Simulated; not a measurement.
# What r²SCAN and CCSD(T) cost for AlSiH5Cl

AlSiH5Cl (SMILES [AlH3-][SiH2]Cl) has 8 atoms, and is taken here with a charge of −1 and with spin multiplicity 1. A run at the CCSD(T)/def2-SVPD level (115 basis functions) finished in 10 s, on 2 threads of an Intel Xeon at 2.5 GHz (Skylake/Cascade Lake). Every run below took under a minute.

Neighbour distances: Si–Cl 2.20 Å, Al–Si 2.52 Å, Si–H 1.51 Å, Al–H 1.62 to 1.63 Å. Single points, run with an electronic-structure code. Each one ran with 2 threads of an Intel Xeon at 2.5 GHz (Skylake/Cascade Lake).

| Method | Basis | Energy (hartree) | Correlation energy (hartree) | HOMO–LUMO gap (eV) | Wall time | Notes |
| --- | --- | --- | --- | --- | --- | --- |
| PBE0 | def2-TZVPD (177 functions) | −994.85822 | – | 5.86 | 10 s | also forces |
| MP2 | def2-TZVPPD (232 functions) | −993.80069 | −0.43158 | – | 9.6 s | 15 frozen orbitals |
| CCSD(T) | def2-SVPD (115 functions) | −993.45140 | −0.41645 | – | 10 s | 15 frozen orbitals |

No ratio to PBE0/def2-TZVPD is drawn for MP2/def2-TZVPPD or CCSD(T)/def2-SVPD, since the runs differ in settings.

Another geometry was used too. Neighbour distances: Si–Cl 2.13 Å, Al–Si 2.46 Å, Si–H 1.49 to 1.50 Å, Al–H 1.61 to 1.62 Å. Single point, computed with an electronic-structure code. Settings: def2-SVPD (115 functions); no search from other starts. r²SCAN-D4 took 3.6 s on 2 threads of an Intel Xeon at 2.5 GHz (Skylake/Cascade Lake). Result: energy −994.82948 hartree.

The CCSD(T)/def2-SVPD run was launched with `dft run input.yaml --threads 2 --pin off --max-ram 4350MiB --events-out events.jsonl --progress --plain --runs-dir runs`.

Times are wall-clock times, each measured once on a shared host, where other jobs can slow it. The program was a development build of December 2026, and later builds may differ in speed. Unless noted, its times include a search for a lower state from other starts. The results hold for the settings shown, and need not be converged.
